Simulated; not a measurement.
# How long does r²SCAN take for Cs2NaScBr6?

The system is a crystal of composition Cs2NaScBr6. A relaxation of cell and atoms at the r²SCAN level (10 atoms, 4×4×4 k mesh) took 1.8 min, on 1 thread of an Arm Neoverse V2. Every run below took under five minutes.

Starting cell: 10 atoms, space group Fm-3m, edges of 7.973 Å, angles of 60°, 35.83 Å³ per atom. Relaxations of cell and atoms, run with an electronic-structure code. Settings: a 4×4×4 k mesh; no spin polarisation.

| Method | Basis | Relaxed volume (Å³/atom) | Gap (eV) | Wall time | Hardware |
| --- | --- | --- | --- | --- | --- |
| PBE | PAW, 420 eV | 35.76 | 3.13 | 12 s | 2 threads, Intel Xeon 6975P-C (Granite Rapids) |
| r²SCAN | PAW, 500 eV | 34.23 | 3.55 | 1.8 min | 1 thread, Arm Neoverse V2 |

No ratio is drawn from the two times, since the runs differ in hardware and settings.

The r²SCAN run was launched with `dft run input.yaml --threads 1 --pin off --max-ram 2560MiB --backend cpu --events-out ev --progress --plain --runs-dir out`.

Times are wall-clock times, each measured once on a shared host, where other jobs can slow it. The program was a development build of December 2026, and later builds may differ in speed. Gaps are read on the k mesh, which can miss the band edges. The results hold for the settings shown, and need not be converged.
